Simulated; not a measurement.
# InSiN2H6F: results and run times by method

InSiN2H6F (SMILES N[Si](N)(F)[InH2]) has 11 atoms, and is taken here as neutral and with spin multiplicity 1. A run at the CCSD(T)/def2-TZVPP level (269 basis functions) took 4.6 min, on 4 threads of an Arm Neoverse V2. Every run below took under five minutes.

Neighbour distances include: In–Si 2.58 Å, Si–F 1.62 Å, Si–N 1.70 to 1.71 Å, In–H 1.73 to 1.74 Å. Single points, run with an electronic-structure code. Settings: core potential. Each one ran with 4 threads of an Arm Neoverse V2.

| Method | Basis | Energy (hartree) | Correlation energy (hartree) | HOMO–LUMO gap (eV) | Dipole (D) | Wall time | Notes |
| --- | --- | --- | --- | --- | --- | --- | --- |
| BLYP-D4 | def2-TZVPP (269 functions) | −692.73036 | – | 2.89 | – | 2.3 s |  |
| revPBE-D4 | def2-TZVPP (269 functions) | −692.74700 | – | 3.02 | – | 2.1 s |  |
| B97M-V | def2-TZVPP (269 functions) | −692.68671 | – | 3.25 | – | 9.0 s |  |
| r²SCAN-D4 | def2-TZVPP (269 functions) | −692.75524 | – | 3.42 | 2.19 | 4.6 s | also forces |
| HSE06-D4 | def2-TZVPP (269 functions) | −692.45196 | – | 4.04 | – | 3.5 s |  |
| PBE0-D4 | def2-TZVPP (269 functions) | −692.47039 | – | 4.79 | – | 3.3 s |  |
| ωB97X-V | def2-TZVPP (269 functions) | −692.67456 | – | 8.79 | – | 8.5 s |  |
| PBE-QIDH | def2-TZVPP (269 functions) | −692.14928 | – | – | – | 6.0 s | 12 frozen orbitals |
| MP2 | def2-QZVPP (503 functions) | −691.56657 | −1.34254 | – | – | 21 s | 12 frozen orbitals |
| RPA@PBE | def2-TZVPP (269 functions) | −691.81803 | −1.68764 | – | – | 7.0 s | 12 frozen orbitals |
| CCSD(T) | def2-TZVPP (269 functions) | −691.35451 | −1.15199 | – | – | 4.6 min | 12 frozen orbitals |

With matching settings and hardware, PBE-QIDH/def2-TZVPP took about 2.6 times as long as BLYP-D4/def2-TZVPP, RPA@PBE/def2-TZVPP about 3.0 times and CCSD(T)/def2-TZVPP about 120 times. No ratio to BLYP-D4/def2-TZVPP is drawn for r²SCAN-D4/def2-TZVPP or MP2/def2-QZVPP, since the runs differ in settings.

The CCSD(T)/def2-TZVPP run was launched with `dft run in.yaml --threads 4 --pin off --events-out ev --progress --plain --max-ram 10444MiB`.

Times are wall-clock times, each measured once on a host shared with other jobs, which makes it rough. The program was a development build of December 2026, and later builds may differ in speed. Unless noted, its times include a search for a lower state from other starts. The results hold for the settings shown, and need not be converged.
